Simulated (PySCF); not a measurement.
# The cost of calculations on C5H10GeO

C5H10GeO (SMILES C=C1CC([O][GeH3])C1) has 17 atoms, and is taken here as neutral and with spin multiplicity 1. An NMR calculation at the PBE0/pcSseg-1 level (193 basis functions) took 26 s in PySCF, on 1 thread of an Arm Neoverse V2. Every run below took under a minute.

Neighbour distances include: Ge–O 1.79 Å, C–O 1.39 Å, C–C 1.33 to 1.55 Å, Ge–H 1.53 to 1.54 Å. NMR calculations, run with PySCF 2.14.0 (with in-house routines). Settings: pcSseg-1 (193 functions); density fitting. Each one ran with 1 thread of an Arm Neoverse V2.
- PBE: 33 s; mean C shielding 95.1 ppm, mean H shielding 27.13 ppm, HOMO–LUMO gap 5.14 eV
- PBE0 (also field gradients): 26 s; mean C shielding 100.1 ppm, mean H shielding 27.28 ppm, HOMO–LUMO gap 7.27 eV

No cost ratio is given, since the runs differ in settings.

Times are wall-clock times, each measured once on a host shared with other jobs, which makes it rough. Results belong to these settings; their convergence is not shown here.
